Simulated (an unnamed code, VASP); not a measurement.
# How long does r²SCAN take for Be2PbO3?

The system is a crystal of composition Be2PbO3. A relaxation of cell and atoms at the r²SCAN+rVV10 level (6 atoms, 10×10×10 k mesh) finished in 4.1 min in the unnamed code, on 2 threads of an AMD EPYC 7R13 (Zen 3).

Starting cell: 6 atoms, space group Immm, edges of 6.069 Å, angles of 154.1°, 107.8° and 78.1°, 15.27 Å³ per atom. Relaxation of cell and atoms, computed with the unnamed code. Settings: plane waves to 500 eV with PAW; a 10×10×10 k mesh; no spin polarisation. r²SCAN+rVV10 took 4.1 min on 2 threads of an AMD EPYC 7R13 (Zen 3). Result: relaxed volume 13.90 Å³/atom, no gap.

Another cell: 6 atoms, space group Immm, edges of 6.070 Å, angles of 154.1°, 107.8° and 78.1°, 15.27 Å³ per atom. Single point with forces and stress, computed with VASP 6.6.1. Settings: plane waves to 600 eV with PAW (Be, O, Pb_d); an 8×8×8 k mesh; no spin polarisation; PBEsol. Result: no gap, pressure −0.1 GPa, largest force 0.034 eV/Å.

The r²SCAN+rVV10 run was launched with `dft run input.yaml --threads 2 --pin off --max-ram 29491MiB --backend cpu --events-out ev --progress --plain --runs-dir out`.

Each time is the wall time of a single run on a shared host, where other jobs can slow it. The times of the unnamed code are those of a development build of December 2026. The results hold for the settings shown, and need not be converged.
